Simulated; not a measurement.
# Timings for C3H9ClSi3: r²SCAN, CCSD(T) and more

C3H9ClSi3 (SMILES C#CC[SiH](Cl)[SiH2][SiH3]) has 16 atoms, and is taken here as neutral and with spin multiplicity 1. A run at the CCSD(T)/def2-SVP level (159 basis functions) finished in 37 s, on 4 threads of an Arm Neoverse V1. Every run below took under a minute.

Neighbour distances include: Si–Cl 2.09 Å, Si–Si 2.34 to 2.35 Å, Si–C 1.90 Å, C–C 1.22 to 1.45 Å. Single points, run with an electronic-structure code. Each run used 4 threads of an Arm Neoverse V1.

| Method | Basis | Energy (hartree) | Correlation energy (hartree) | Wall time | Notes |
| --- | --- | --- | --- | --- | --- |
| MP2 | def2-TZVPP (387 functions) | −1446.25429 | −1.03496 | 17 s | 23 frozen orbitals |
| CCSD(T) | def2-SVP (159 functions) | −1445.56444 | −0.94063 | 37 s | 23 frozen orbitals |

No ratio is drawn from the two times, since the runs differ in settings.

Another geometry was used too. Neighbour distances include: Si–Cl 2.05 Å, Si–Si 2.32 Å, Si–C 1.92 Å, C–C 1.20 to 1.44 Å. Single point, computed with an electronic-structure code. Settings: def2-SVP (159 functions); no search from other starts. r²SCAN-D4 took 2.6 s on 4 threads of an Arm Neoverse V1. Result: energy −1447.70305 hartree.

The CCSD(T)/def2-SVP run was launched with `dft run input.yaml --threads 4 --pin off --max-ram 7830MiB --events-out events.jsonl --progress --plain --runs-dir runs`.

Each time is the wall time of a single run on a shared host, where other jobs can slow it. The times of the program are those of a development build of December 2026. Unless noted, its times include a search for a lower state from other starts. The results hold for the settings shown, and need not be converged.
